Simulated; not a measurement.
# In4SbAs3 at 3 levels of theory: results, times and hardware

The system is a crystal of composition In4SbAs3. A run at the HSE06 level (8 atoms, 4×2×2 k mesh) took 3.1 min, on 4 threads of an Arm Neoverse V1.

Cell: 8 atoms, space group Pmm2, edges of 4.398, 8.811 and 6.216 Å, angles of 90°, 30.11 Å³ per atom. Single points with forces, stress and bands on a path, computed with an electronic-structure code. Settings: no spin polarisation. Each one ran with 4 threads of an Arm Neoverse V1.

| Method | Basis | k mesh | Gap (eV) | Pressure (GPa) | Largest force (eV/Å) | Wall time | Notes |
| --- | --- | --- | --- | --- | --- | --- | --- |
| PBE | PAW, 420 eV | 6×4×4 | none | 1.8 | 0.020 | 39 s |  |
| r²SCAN | PAW, 500 eV | 6×4×4 | none | 0.0 | 0.005 | 38 s |  |
| HSE06 | PAW, 420 eV | 4×2×2 | 0.11 | −0.1 | 0.060 | 3.1 min | also fields on a grid |

No ratio to PBE is drawn for r²SCAN or HSE06, since the runs differ in settings.

Starting cell: 8 atoms, space group Pmm2, edges of 4.454, 8.919 and 6.292 Å, angles of 90°, 31.25 Å³ per atom. Relaxation of cell and atoms, computed with an electronic-structure code. Settings: plane waves to 500 eV with PAW; a 6×4×4 k mesh; no spin polarisation. r²SCAN took 2.3 min on 4 threads of an Arm Neoverse V1. Result: relaxed volume 30.11 Å³/atom, gap 0.02 eV.

The HSE06 run was launched with `dft run input.yaml --threads 4 --pin off --max-ram 6451MiB --backend cpu --events-out ev --progress --plain --runs-dir out`.

Each time is the wall time of a single run on a shared host, where other jobs can slow it. The times of the program are those of a development build of December 2026. Gaps are read on the k mesh, which can miss the band edges. Results belong to these settings; their convergence is not shown here.
